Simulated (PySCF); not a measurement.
# The cost of calculations on CH12GeOSi3

CH12GeOSi3 (SMILES [SiH3]C([SiH3])[SiH2][O][GeH3]) has 18 atoms, and is taken here as neutral and with spin multiplicity 1. An NMR calculation at the B3LYP/pcSseg-1 level (207 basis functions) finished in 63 s in PySCF, on 1 thread of an Arm Neoverse N1. Every run below took under five minutes.

Neighbour distances include: Ge–O 1.77 Å, Si–O 1.65 Å, Si–C 1.88 Å, Ge–H 1.54 Å. NMR calculations, run with PySCF 2.14.0 (with in-house routines). Settings: pcSseg-1 (207 functions); density fitting. Each run used 1 thread of an Arm Neoverse N1.

| Method | Mean C shielding (ppm) | Mean H shielding (ppm) | HOMO–LUMO gap (eV) | Wall time | Notes |
| --- | --- | --- | --- | --- | --- |
| B3LYP | 191.0 | 27.28 | 7.78 | 63 s |  |
| PBE0 | 197.9 | 27.08 | 8.19 | 64 s | continuum solvent, cyclohexane |

No cost ratio is given, since the runs differ in settings.

Each time is the wall time of a single run on a shared host, where other jobs can slow it. The results hold for the settings shown, and need not be converged.
